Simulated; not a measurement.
Timings for C3H6Cl2Si2: r²SCAN, CCSD(T) and more

C3H6Cl2Si2 (SMILES ClC1C=C[SiH2][SiH]1Cl) has 13 atoms, and is taken here as neutral and with spin multiplicity 1. A run at the CCSD(T)/def2-SVP level (144 basis functions) finished in 11 s, on 4 threads of an Intel Xeon Platinum 8375C (Ice Lake). Every run below took under a minute.

Neighbour distances include: Si–Cl 2.08 Å, Si–Si 2.34 Å, C–Cl 1.82 Å, Si–C 1.89 to 1.93 Å. Single points, computed with an electronic-structure code. Each one ran with 4 threads of an Intel Xeon Platinum 8375C (Ice Lake).

Method   Basis                       Energy (hartree)  Correlation energy (hartree)  Wall time  Notes
MP2      def2-TZVPP (345 functions)  −1615.17660       −1.09655                      9.3 s      23 frozen orbitals
CCSD(T)  def2-SVP (144 functions)    −1614.38803       −0.95896                      11 s       23 frozen orbitals

No ratio is drawn from the two times, since the runs differ in settings.

Another geometry was used too. Neighbour distances include: Si–Cl 2.01 Å, Si–Si 2.31 Å, C–Cl 1.81 Å, Si–C 1.89 to 1.95 Å. Single point, computed with an electronic-structure code. Settings: def2-SVP (144 functions); no search from other starts. r²SCAN-D4 took 1.4 s on 4 threads of an Intel Xeon Platinum 8375C (Ice Lake). Result: energy −1616.60646 hartree.

The CCSD(T)/def2-SVP run was launched with:
    dft run input.yaml --threads 4 --pin off --max-ram 7830MiB --events-out events.jsonl --progress --plain --runs-dir runs

Each time is the wall time of a single run on a shared host, where other jobs can slow it. The program was a development build of December 2026, and later builds may differ in speed. Unless noted, its times include a search for a lower state from other starts. Results belong to these settings; their convergence is not shown here.
